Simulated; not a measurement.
What PBE and CCSD(T) cost for CH4BFMg

CH4BFMg has 8 atoms, and is taken here as neutral and with spin multiplicity 1. A run at the CCSD(T)/def2-TZVPP level (181 basis functions) took 90 s, on 2 threads of an Arm Neoverse V1. Every run below took under five minutes.

Neighbour distances include: Mg–C 2.11 Å, B–F 1.35 Å, B–C 1.50 Å, Mg–H 1.70 Å. Single points, run with an electronic-structure code. Settings: def2-TZVPP (181 functions). Each one ran with 2 threads of an Arm Neoverse V1.

Method     Energy (hartree)  Correlation energy (hartree)  HOMO–LUMO gap (eV)  Wall time  Notes
PBE-D4     −365.07398        –                             –                   2.3 s
r²SCAN-D4  −365.28276        –                             –                   5.0 s
B3LYP-D4   −365.43514        –                             –                   3.0 s
PBE0-D4    −365.10681        –                             6.46                3.2 s
ωB97M-V    −365.31870        –                             –                   9.5 s
CCSD(T)    −364.82697        −0.78617                      –                   90 s       4 frozen orbitals

At the same numerical settings on the same kind of machine, r²SCAN-D4 took about 2.2 times as long as PBE-D4, ωB97M-V about 4.1 times and CCSD(T) about 39 times.

The CCSD(T) run was launched with:
    dft run in.yaml --threads 2 --pin off --events-out ev --progress --plain --max-ram 4352MiB

Times are wall-clock times, each measured once on a host shared with other jobs, which makes it rough. The program was a development build of December 2026, and later builds may differ in speed. Unless noted, its times include a search for a lower state from other starts. Results belong to these settings; their convergence is not shown here.
